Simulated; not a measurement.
# How long does r²SCAN take for C2H9Si2?

C2H9Si2 has 13 atoms, and is taken here with a charge of +1 and with spin multiplicity 1. A run at the r²SCAN-D4/def2-SVP level (109 basis functions) finished in 1.4 s, on 2 threads of an AMD EPYC 7R43 (Zen 3). Every run below took under ten seconds.

Neighbour distances: Si–Si 2.38 Å, C–C 1.34 Å, Si–H 1.46 to 1.47 Å, C–H 1.08 Å. No bond of normal length joins C2H4 and Si2H5, which come within 2.45 Å. Single points, computed with an electronic-structure code. Each run used 2 threads of an AMD EPYC 7R43 (Zen 3).
- r²SCAN-D4 (def2-SVP, 109 functions; no search from other starts): 1.4 s; energy −659.93271 hartree
- HF (STO-3G, 37 functions): 0.16 s; energy −651.02445 hartree

No cost ratio is given, since the runs differ in settings.

The r²SCAN-D4/def2-SVP run was launched with `dft run input.yaml --threads 2 --pin off --max-ram 4350MiB --events-out events.jsonl --progress --plain --runs-dir runs`.

Times are wall-clock times, each measured once on a host shared with other jobs, which makes it rough. The times of the program are those of a development build of December 2026. Unless noted, its times include a search for a lower state from other starts. The results hold for the settings shown, and need not be converged.
